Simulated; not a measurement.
How long does CCSD(T) take for C2H2Cl2Si?

C2H2Cl2Si (SMILES ClC1=C(Cl)[SiH2]1) has 7 atoms, and is taken here as neutral and with spin multiplicity 1. A run at the CCSD(T)/def2-TZVPP level (216 basis functions) finished in 1.9 min, on 2 threads of an Arm Neoverse V1. Every run below took under five minutes.

Neighbour distances: C–Cl 1.69 Å, Si–C 1.82 Å, C–C 1.33 Å, Si–H 1.48 Å. Single points, computed with an electronic-structure code. Each one ran with 2 threads of an Arm Neoverse V1.

Method     Basis                       Energy (hartree)  Correlation energy (hartree)  HOMO–LUMO gap (eV)  Dipole (D)  Wall time  Notes
BLYP-D4    def2-TZVPP (216 functions)  −1287.28241       –                             4.70                –           3.0 s
revPBE-D4  def2-TZVPP (216 functions)  −1287.07986       –                             4.78                –           3.0 s
B97M-V     def2-TZVPP (216 functions)  −1286.99458       –                             5.21                –           13 s
r²SCAN-D4  def2-TZVPP (216 functions)  −1287.17202       –                             5.22                1.54        8.5 s      also forces
BHLYP-D4   def2-TZVPP (216 functions)  −1287.25704       –                             8.59                –           5.5 s
HSE06-D4   def2-TZVPP (216 functions)  −1286.76580       –                             5.97                –           5.5 s
PBE0-D4    def2-TZVPP (216 functions)  −1286.79213       –                             6.74                –           5.0 s
B2PLYP     def2-TZVPP (216 functions)  −1286.85212       –                             –                   –           7.5 s      17 frozen orbitals
MP2        def2-QZVPP (384 functions)  −1285.72060       −0.86864                      –                   –           24 s       17 frozen orbitals
RPA@PBE    def2-TZVPP (216 functions)  −1286.06836       −1.31709                      –                   –           6.0 s      17 frozen orbitals
CCSD(T)    def2-TZVPP (216 functions)  −1285.70295       −0.88850                      –                   –           1.9 min    17 frozen orbitals

On like hardware and at like settings, B2PLYP/def2-TZVPP took about 2.5 times as long as BLYP-D4/def2-TZVPP, RPA@PBE/def2-TZVPP about 2.0 times and CCSD(T)/def2-TZVPP about 38 times. No ratio to BLYP-D4/def2-TZVPP is drawn for r²SCAN-D4/def2-TZVPP or MP2/def2-QZVPP, since the runs differ in settings.

The CCSD(T)/def2-TZVPP run was launched with:
    dft run in.yaml --threads 2 --pin off --events-out ev --progress --plain --max-ram 4352MiB

Each time is the wall time of a single run on a host shared with other jobs, which makes it rough. The program was a development build of December 2026, and later builds may differ in speed. Unless noted, its times include a search for a lower state from other starts. Results belong to these settings; their convergence is not shown here.
